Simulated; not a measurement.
The cost of calculations on Ag2N4H12SO4

The system is a periodic cell of composition Ag2N4H12SO4. A run at the r²SCAN level (46 atoms, 3×3×4 k mesh) needed 2.0 min, on 1 thread of an Intel Xeon Platinum 8488C (Sapphire Rapids). Every run below took under five minutes.

Cell: 46 atoms, space group P-42_1c, edges of 8.583, 8.583 and 6.450 Å, angles of 90°, 10.33 Å³ per atom. Single points with forces, stress, populations and field gradients, computed with an electronic-structure code. Settings: a 3×3×4 k mesh; no spin polarisation. Hardware for each run: 1 thread of an Intel Xeon Platinum 8488C (Sapphire Rapids).

Method  Basis        Gap (eV)  Pressure (GPa)  Largest force (eV/Å)  Wall time
PBE     PAW, 420 eV  2.94      0.0             0.228                 68 s
r²SCAN  PAW, 500 eV  3.21      −3.2            0.525                 2.0 min

No cost ratio is given, since the runs differ in settings.

The r²SCAN run was launched with:
    dft run input.yaml --threads 1 --pin off --max-ram 2560MiB --backend cpu --events-out ev --progress --plain --runs-dir out

Times are wall-clock times, each measured once on a shared host, where other jobs can slow it. The times of the program are those of a development build of December 2026. Gaps are read on the k mesh, which can miss the band edges. The results hold for the settings shown, and need not be converged.
